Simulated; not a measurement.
Timings for CH4O2S2: PBE, CCSD(T) and more

CH4O2S2 has 9 atoms, and is taken here as neutral and with spin multiplicity 1. A run at the CCSD(T)/def2-TZVPP level (233 basis functions) took 2.0 min, on 4 threads of an Arm Neoverse V1. Every run below took under five minutes.

Neighbour distances: C–S 1.76 to 1.77 Å, C–O 1.20 Å, S–H 1.34 to 1.36 Å, O–H 0.96 to 0.97 Å. No bond of normal length joins CH2OS2 and H2O, which come within 1.94 Å. The geometry need not be a minimum. Single points, computed with an electronic-structure code. Hardware for each run: 4 threads of an Arm Neoverse V1.

Method     Basis                       Energy (hartree)  Correlation energy (hartree)  HOMO–LUMO gap (eV)  Wall time  Notes
LDA        def2-TZVPP (233 functions)  −983.29811        –                             –                   1.1 s
PBE-D4     def2-TZVPP (233 functions)  −986.93562        –                             –                   1.8 s
B97M-V     def2-TZVPP (233 functions)  −987.21902        –                             –                   7.5 s
r²SCAN-D4  def2-TZVPP (233 functions)  −987.32285        –                             –                   3.8 s
HF         STO-3G (37 functions)       −973.70711        –                             –                   0.15 s
B3LYP-D4   def2-TZVPP (233 functions)  −987.51733        –                             –                   2.5 s
PBE0-D4    def2-TZVPP (233 functions)  −986.98994        –                             6.84                2.8 s
ωB97M-V    def2-TZVPP (233 functions)  −987.36046        –                             –                   7.5 s
B2PLYP     def2-TZVPP (233 functions)  −987.08377        –                             –                   4.6 s      13 frozen orbitals
MP2        def2-QZVPP (431 functions)  −986.21344        −1.09073                      –                   17 s       13 frozen orbitals
RPA@PBE    def2-TZVPP (233 functions)  −986.62416        −1.60403                      –                   4.5 s      13 frozen orbitals
CCSD(T)    def2-TZVPP (233 functions)  −986.18165        −1.09024                      –                   2.0 min    13 frozen orbitals

With matching settings and hardware, B2PLYP/def2-TZVPP took about 2.6 times as long as PBE-D4/def2-TZVPP, RPA@PBE/def2-TZVPP about 2.5 times and CCSD(T)/def2-TZVPP about 67 times. No ratio to PBE-D4/def2-TZVPP is drawn for MP2/def2-QZVPP, since the runs differ in settings.

The CCSD(T)/def2-TZVPP run was launched with:
    dft run in.yaml --threads 4 --pin off --events-out ev --progress --plain --max-ram 9574MiB

Times are wall-clock times, each measured once on a shared host, where other jobs can slow it. The times of the program are those of a development build of December 2026. Unless noted, its times include a search for a lower state from other starts. Results belong to these settings; their convergence is not shown here.
